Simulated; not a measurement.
Al16Sb15 at 3 levels of theory: results, times and hardware

The system is a supercell of composition Al16Sb15 with a charge of +3 per cell. A run at the HSE06 level (31 atoms, 1×1×1 shifted k mesh) needed 35 s, on 8 threads of an Intel Xeon Platinum 8488C (Sapphire Rapids), building on an earlier run. Every run below took under a minute.

Cell: 31 atoms, edges of 10.700 Å, angles of 109.5°, 30.42 Å³ per atom. Single points with forces, computed with an electronic-structure code. Settings: a 1×1×1 shifted k mesh; no spin polarisation. Each run used 8 threads of an Intel Xeon Platinum 8488C (Sapphire Rapids).

Method  Basis                         Gap (eV)  Largest force (eV/Å)  Wall time  Notes
PBE     PAW (an earlier set), 550 eV  1.25      0.023                 6.6 s
r²SCAN  PAW (an earlier set), 500 eV  1.43      0.067                 8.1 s
HSE06   PAW (an earlier set), 420 eV  –         0.062                 35 s       started from an earlier run; also populations and analysis of states

No ratio to PBE is drawn for r²SCAN or HSE06, since the runs differ in settings. At one k point in this cell, the results of HSE06 may be off.

The HSE06 run was launched with:
    dft run input.yaml --threads 8 --pin off --max-ram 18841MiB --backend cpu --events-out ev --progress --plain --runs-dir out

Each time is the wall time of a single run on a shared host, where other jobs can slow it. The times of the program are those of a development build of December 2026. Gaps lie between the cell's highest filled and lowest empty level on the k mesh. The 1×1×1 mesh is coarse, and a denser one would cost more. The results hold for the settings shown, and need not be converged.
